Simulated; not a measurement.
Ni3Sn4 at 3 levels of theory: results, times and hardware

The system is a crystal of composition Ni3Sn4. A run at the HSE06 level (7 atoms, 6×6×4 k mesh) finished in 81 s, on 8 threads of an Intel Xeon Platinum 8488C (Sapphire Rapids). Every run below took under five minutes.

Cell: 7 atoms, space group C2/m, edges of 6.384, 6.384 and 5.187 Å, angles of 104.5°, 104.5° and 36.8°, 17.46 Å³ per atom. Single points with forces and stress, computed with an electronic-structure code. Settings: no spin polarisation.

Method  Basis                         k mesh    Gap (eV)  Pressure (GPa)  Largest force (eV/Å)  Wall time  Hardware
PBEsol  PAW (an earlier set), 420 eV  14×14×12  none      0.0             0.015                 40 s       4 threads, Intel Xeon 6975P-C (Granite Rapids)
r²SCAN  PAW (an earlier set), 500 eV  10×10×8   none      1.9             0.064                 34 s       4 threads, Intel Xeon 6975P-C (Granite Rapids)
HSE06   PAW (an earlier set), 420 eV  6×6×4     none      0.8             0.065                 81 s       8 threads, Intel Xeon Platinum 8488C (Sapphire Rapids)

No ratio to PBEsol is drawn for r²SCAN or HSE06, since the runs differ in hardware or settings.

Starting cell: 7 atoms, space group C2/m, edges of 6.436, 6.436 and 5.219 Å, angles of 104.2°, 104.2° and 36.8°, 17.86 Å³ per atom. Relaxations of cell and atoms, run with an electronic-structure code. Further output: fields on a grid. Settings: a 12×12×10 k mesh; no spin polarisation.

Method  Basis                         Relaxed volume (Å³/atom)  Gap (eV)  Wall time  Hardware
PBEsol  PAW (an earlier set), 420 eV  17.46                     none      75 s       8 threads, Intel Xeon 6975P-C (Granite Rapids)
r²SCAN  PAW, 500 eV                   17.73                     none      4.3 min    8 threads, Intel Xeon Platinum 8488C (Sapphire Rapids)

No ratio is drawn from the two times, since the runs differ in hardware and settings.

The HSE06 run was launched with:
    dft run input.yaml --threads 8 --pin off --max-ram 22528MiB --backend cpu --events-out ev --progress --plain --runs-dir out

Each time is the wall time of a single run on a shared host, where other jobs can slow it. The times of the program are those of a development build of December 2026. Results belong to these settings; their convergence is not shown here.
